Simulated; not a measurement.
# How long does B3LYP take for BSi8H16?

BSi8H16 has 25 atoms, and is taken here with a charge of −1 and with spin multiplicity 3, which need not be its ground state. A run at the B3LYP-D4/def2-TZVP level (423 basis functions) took 6.0 s, on one NVIDIA H100 GPU and 2 threads of an AMD EPYC 7R13 (Zen 3), building on an earlier run.

Neighbour distances: Si–Si 2.35 to 2.40 Å, B–Si 2.00 to 2.06 Å, Si–H 1.51 to 1.52 Å, B–H 1.27 Å. Single points, run with an electronic-structure code. Settings: def2-TZVP (423 functions); unrestricted; no search from other starts; density fitting. Each run used one NVIDIA H100 GPU and 2 threads of an AMD EPYC 7R13 (Zen 3).

| Method | Energy (hartree) | Wall time | Notes |
| --- | --- | --- | --- |
| PBE-D4 | −2349.25704 | 4.9 s | started from an earlier run |
| B3LYP-D4 | −2350.69363 | 6.0 s | started from an earlier run |
| PBE0-D4 | −2349.49156 | 7.0 s |  |

No ratio to PBE-D4 is drawn for B3LYP-D4 or PBE0-D4, because of different settings or a start from an earlier run. The highest filled level lies above zero in at least one run, where the extra charge is then held only by the finite basis.

The B3LYP-D4 run was launched with `dft run in.yaml --threads 2 --pin off --events-out ev --progress --plain --max-ram 31744MiB --backend cuda --devices 0, --max-vram 18GiB`.

Each time is the wall time of a single run on a host shared with other jobs, which makes it rough. Other jobs may have used the GPU too. The program was a development build of December 2026, and later builds may differ in speed. The results hold for the settings shown, and need not be converged.
